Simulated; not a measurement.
# The cost of calculations on InH

InH has 2 atoms, and is taken here as neutral and with spin multiplicity 3, which need not be its ground state. A run at the full CI/def2-TZVPP level (64 basis functions) took 6.5 s, on 1 thread of an Arm Neoverse V1. Every run below took under a minute.

Neighbour distances: In–H 1.85 Å. Single points, run with an electronic-structure code. Settings: core potential. Each run used 1 thread of an Arm Neoverse V1.

| Method | Basis | Energy (hartree) | Correlation energy (hartree) | Wall time | Notes |
| --- | --- | --- | --- | --- | --- |
| PBE | def2-TZVPP (64 functions) | −190.63844 | – | 1.6 s | unrestricted |
| revPBE | def2-TZVPP (64 functions) | −190.69492 | – | 1.5 s | unrestricted |
| B97M-V | def2-TZVPP (64 functions) | −190.63325 | – | 6.0 s | unrestricted |
| r²SCAN | def2-TZVPP (64 functions) | −190.71012 | – | 3.7 s | unrestricted |
| HF | def2-TZVPP (64 functions) | −189.72540 | – | 0.42 s | unrestricted |
| B3LYP | def2-TZVPP (64 functions) | −190.70984 | – | 1.9 s | unrestricted |
| PBE0 | def2-TZVPP (64 functions) | −190.63798 | – | 1.8 s | unrestricted |
| ωB97M-V | def2-TZVPP (64 functions) | −190.57718 | – | 5.5 s | unrestricted |
| B2PLYP | def2-TZVPP (64 functions) | −190.35349 | – | 2.2 s | 9 frozen orbitals; unrestricted |
| RPA@PBE | def2-TZVPP (64 functions) | −189.82004 | −0.11565 | 2.6 s | 9 frozen orbitals; unrestricted |
| FIC-NEVPT4(SD)(4,4) | def2-SVP (31 functions) | −189.76275 | – | 1.4 s | frozen core; restricted open-shell |
| CCSD(T) | def2-TZVPP (64 functions) | −189.77832 | −0.05291 | 2.2 s | 9 frozen orbitals; unrestricted |
| CCSDT | def2-SVPD (40 functions) | −189.76801 | −0.05314 | 3.4 s | 9 frozen orbitals; restricted open-shell |
| CCSDT(Q) | def2-TZVPP (64 functions) | −189.77878 | −0.05337 | 17 s | 9 frozen orbitals; unrestricted |
| full CI | def2-TZVPP (64 functions) | −189.77757 | – | 6.5 s | 9 frozen orbitals; restricted open-shell |

No ratio to PBE/def2-TZVPP is drawn for the higher levels, because of different settings or searches for a lower state. CCSDT(Q)/def2-TZVPP lies 0.46 millihartree below CCSD(T)/def2-TZVPP. The T1 diagnostic reaches 0.050, so coupled cluster is less dependable here than usual.

The full CI/def2-TZVPP run was launched with `dft run in.yaml --threads 1 --pin off --events-out ev --progress --plain --max-ram 2393MiB`.

Each time is the wall time of a single run on a host shared with other jobs, which makes it rough. The program was a development build of December 2026, and later builds may differ in speed. Unless noted, its times include a search for a lower state from other starts. The results hold for the settings shown, and need not be converged.
